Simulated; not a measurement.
# What HF and r²SCAN cost for InBHOCl

InBHOCl has 5 atoms, and is taken here as neutral and with spin multiplicity 1. A run at the r²SCAN-D4/def2-SVP level (77 basis functions) took 3.9 s, on 1 thread of an AMD EPYC (Zen 3). Every run below took under ten seconds.

Neighbour distances: In–Cl 2.44 Å, B–O 1.19 Å, B–H 1.14 Å. No bond of normal length joins BHO and InCl, which come within 2.67 Å. Single points, run with an electronic-structure code. Each run used 1 thread of an AMD EPYC (Zen 3).

| Method | Basis | Energy (hartree) | HOMO–LUMO gap (eV) | Wall time | Notes |
| --- | --- | --- | --- | --- | --- |
| r²SCAN-D4 | def2-SVP (77 functions) | −750.89134 | 4.07 | 3.9 s | no search from other starts; core potential |
| HF | STO-3G (47 functions) | −6236.35977 | – | 1.5 s |  |

No ratio is drawn from the two times, since the runs differ in settings.

The r²SCAN-D4/def2-SVP run was launched with `dft run input.yaml --threads 1 --pin off --max-ram 2610MiB --events-out events.jsonl --progress --plain --runs-dir runs`.

Each time is the wall time of a single run on a shared host, where other jobs can slow it. The times of the program are those of a development build of December 2026. Unless noted, its times include a search for a lower state from other starts. Results belong to these settings; their convergence is not shown here.
